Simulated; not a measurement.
# What r²SCAN and CCSD(T) cost for B3N5H8

B3N5H8 (SMILES NB1NBNB(N)N1) has 16 atoms, and is taken here as neutral and with spin multiplicity 1. A run at the CCSD(T)/def2-SVP level (152 basis functions) needed 88 s, on 2 threads of an Arm Neoverse V2. Every run below took under five minutes.

Neighbour distances: B–N 1.43 to 1.45 Å, N–H 1.02 Å, B–H 1.22 Å. Single points, run with an electronic-structure code. Each run used 2 threads of an Arm Neoverse V2.

| Method | Basis | Energy (hartree) | Correlation energy (hartree) | Wall time | Notes |
| --- | --- | --- | --- | --- | --- |
| MP2 | def2-TZVPP (360 functions) | −352.78140 | −1.32405 | 19 s | 8 frozen orbitals |
| CCSD(T) | def2-SVP (152 functions) | −352.21929 | −1.16115 | 88 s | 8 frozen orbitals |

No ratio is drawn from the two times, since the runs differ in settings.

Another geometry was used too. Neighbour distances: B–N 1.41 to 1.43 Å, N–H 1.00 to 1.01 Å, B–H 1.18 Å. Single point, run with an electronic-structure code. Settings: def2-SVP (152 functions); no search from other starts. r²SCAN-D4 took 3.3 s on 2 threads of an Arm Neoverse V2. Result: energy −353.01081 hartree, HOMO–LUMO gap 6.46 eV.

The CCSD(T)/def2-SVP run was launched with `dft run input.yaml --threads 2 --pin off --max-ram 5220MiB --events-out events.jsonl --progress --plain --runs-dir runs`.

Each time is the wall time of a single run on a shared host, where other jobs can slow it. The times of the program are those of a development build of December 2026. Unless noted, its times include a search for a lower state from other starts. Results belong to these settings; their convergence is not shown here.
